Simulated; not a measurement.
# How long does CCSD(T) take for Ga3H9?

Ga3H9 has 12 atoms, and is taken here with a charge of +1 and with spin multiplicity 2. A run at the CCSD(T)/def2-SVP level (141 basis functions) needed 3.6 min, on 2 threads of an Arm Neoverse V2, building on an earlier run. Every run below took under five minutes.

Neighbour distances: Ga–H 1.57 to 1.73 Å. Single points, run with an electronic-structure code. Settings: unrestricted; no search from other starts; started from an earlier run. Hardware for each run: 2 threads of an Arm Neoverse V2.

| Method | Basis | Energy (hartree) | Correlation energy (hartree) | Wall time | Notes |
| --- | --- | --- | --- | --- | --- |
| PBE-D4 | def2-TZVP (198 functions) | −5778.66943 | – | 7.5 s |  |
| r²SCAN-D4 | def2-TZVP (198 functions) | −5779.52436 | – | 20 s |  |
| PBE0-D4 | def2-TZVP (198 functions) | −5778.77872 | – | 12 s |  |
| CCSD(T) | def2-SVP (141 functions) | −5774.52741 | −0.73324 | 3.6 min | 27 frozen orbitals |

No ratio to PBE-D4/def2-TZVP is drawn for r²SCAN-D4/def2-TZVP, PBE0-D4/def2-TZVP or CCSD(T)/def2-SVP, because of different settings or a start from an earlier run.

The CCSD(T)/def2-SVP run was launched with `dft run in.yaml --threads 2 --pin off --events-out ev --progress --plain --max-ram 4352MiB`.

Each time is the wall time of a single run on a shared host, where other jobs can slow it. The times of the program are those of a development build of December 2026. Results belong to these settings; their convergence is not shown here.
